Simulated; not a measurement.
# Timings for C2H8N2O2W: PBE, CCSD(T) and more

C2H8N2O2W has 15 atoms, and is taken here as neutral and with spin multiplicity 1. A run at the CCSD(T)/def2-SVP level (156 basis functions) needed 80 s, on 4 threads of an Arm Neoverse V2, building on an earlier run. Every run below took under five minutes.

Neighbour distances include: W–O 1.90 Å, W–N 1.77 Å, C–O 1.40 Å, N–H 1.02 Å. Single points, run with an electronic-structure code. Settings: no search from other starts; core potential; started from an earlier run. Each run used 4 threads of an Arm Neoverse V2.

| Method | Basis | Energy (hartree) | Correlation energy (hartree) | HOMO–LUMO gap (eV) | Wall time | Notes |
| --- | --- | --- | --- | --- | --- | --- |
| BLYP-D4 | def2-TZVP (274 functions) | −408.26893 | – | 4.12 | 3.4 s |  |
| PBE-D4 | def2-TZVP (274 functions) | −408.00341 | – | 4.15 | 3.1 s |  |
| r²SCAN-D4 | def2-TZVP (274 functions) | −408.19577 | – | 4.53 | 6.0 s |  |
| CAM-B3LYP-D4 | def2-TZVP (274 functions) | −408.14212 | – | 8.63 | 6.0 s |  |
| PBE0-D4 | def2-TZVP (274 functions) | −407.93671 | – | 6.25 | 5.5 s |  |
| MP2 | def2-TZVP (274 functions) | −407.28861 | −1.68101 | – | 6.0 s | 6 frozen orbitals |
| RPA@PBE | def2-TZVP (274 functions) | −407.99707 | −2.49685 | – | 12 s | 6 frozen orbitals |
| CCSD(T) | def2-SVP (156 functions) | −406.62093 | −1.43887 | – | 80 s | 6 frozen orbitals |

No ratio to PBE-D4/def2-TZVP is drawn for the higher levels, because of different settings or a start from an earlier run.

The CCSD(T)/def2-SVP run was launched with `dft run in.yaml --threads 4 --pin off --events-out ev --progress --plain --max-ram 8704MiB`.

Each time is the wall time of a single run on a host shared with other jobs, which makes it rough. The program was a development build of December 2026, and later builds may differ in speed. Results belong to these settings; their convergence is not shown here.
